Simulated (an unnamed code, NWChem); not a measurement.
CH4ClSi at 15 levels of theory: results, times and hardware

CH4ClSi (SMILES C[SiH]Cl) has 7 atoms, and is taken here as neutral and with spin multiplicity 2. A run at the CCSD(T)/def2-QZVPP level (317 basis functions) took 13 s in the unnamed code, on one NVIDIA H100 GPU and 2 threads of an AMD EPYC 7R13 (Zen 3).

Neighbour distances: Si–Cl 2.06 Å, Si–C 1.87 Å, Si–H 1.49 Å, C–H 1.09 Å. Single points, computed with the unnamed code. Settings: unrestricted.

Method     Basis                       Energy (hartree)  Correlation energy (hartree)  Dipole (D)  Wall time  Hardware                                            Notes
BLYP-D4    def2-TZVPP (171 functions)  −790.23156        –                             –           3.4 s      2 threads, AMD EPYC 7R13 (Zen 3)
revPBE-D4  def2-TZVPP (171 functions)  −790.11263        –                             –           2.7 s      2 threads, AMD EPYC 7R13 (Zen 3)
B97M-V     def2-TZVPP (171 functions)  −790.05970        –                             –           8.5 s      2 threads, AMD EPYC 7R13 (Zen 3)
r²SCAN-D4  def2-TZVPP (171 functions)  −790.17449        –                             1.83        4.8 s      2 threads, AMD EPYC 7R13 (Zen 3)                    also forces
HSE06-D4   def2-TZVPP (171 functions)  −789.91720        –                             –           3.5 s      2 threads, AMD EPYC 7R13 (Zen 3)
LC-ωPBE    def2-TZVPP (171 functions)  −790.01303        –                             –           3.5 s      2 threads, AMD EPYC 7R13 (Zen 3)
PBE0-D4    def2-TZVPP (171 functions)  −789.93448        –                             –           4.0 s      2 threads, AMD EPYC 7R13 (Zen 3)
B2PLYP     def2-TZVPP (171 functions)  −789.96096        –                             –           6.0 s      2 threads, AMD EPYC 7R13 (Zen 3)                    11 frozen orbitals
RPA@PBE    def2-TZVPP (171 functions)  −789.48046        −0.82756                      –           3.2 s      2 threads, AMD EPYC 7R13 (Zen 3)                    11 frozen orbitals
CCSD(T)    def2-TZVPP (171 functions)  −789.22450        −0.53346                      –           4.3 s      1 × NVIDIA H100 + 2 threads, AMD EPYC 7R13 (Zen 3)  11 frozen orbitals
CCSD(T)    def2-QZVPP (317 functions)  −789.28599        −0.57113                      –           13 s       1 × NVIDIA H100 + 2 threads, AMD EPYC 7R13 (Zen 3)  11 frozen orbitals

No ratio to BLYP-D4/def2-TZVPP is drawn for the higher levels, because of different hardware or settings or searches for a lower state.

Neighbour distances: Si–Cl 2.06 Å, Si–C 1.87 Å, Si–H 1.49 Å, C–H 1.09 Å. Single points with forces, run with NWChem 7.3.0. Settings: unrestricted. Each run used 1 thread of an Intel Xeon 6975P-C (Granite Rapids).

Method     Basis                   Energy (hartree)  Dipole (D)
r²SCAN-L   jorge-DZP               −790.53488        –
CAM-B3LYP  6-31G** (70 functions)  −790.16421        2.25

Another geometry was used too. Neighbour distances: Si–Cl 2.09 Å, Si–C 1.89 Å, Si–H 1.50 Å, C–H 1.10 Å. Single points, computed with the unnamed code. Settings: def2-SVP (70 functions); unrestricted. Each one ran with 1 thread of an Arm Neoverse V2.

Method  Energy (hartree)  Correlation energy (hartree)  Wall time  Notes
PBE     −789.54362        –                             1.9 s
HF      −788.38271        –                             0.64 s
MP2     −788.74111        −0.35840                      0.70 s     11 frozen orbitals

No ratio to PBE is drawn for MP2, because of searches for a lower state.

The CCSD(T)/def2-QZVPP run was launched with:
    dft run in.yaml --threads 2 --pin off --events-out ev --progress --plain --max-ram 22528MiB --backend cuda --devices 0, --max-vram 18GiB

Each time is the wall time of a single run on a host shared with other jobs, which makes it rough. Other jobs may have used the GPU too. The times of the unnamed code are those of a development build of December 2026. Unless noted, its times include a search for a lower state from other starts. The results hold for the settings shown, and need not be converged.
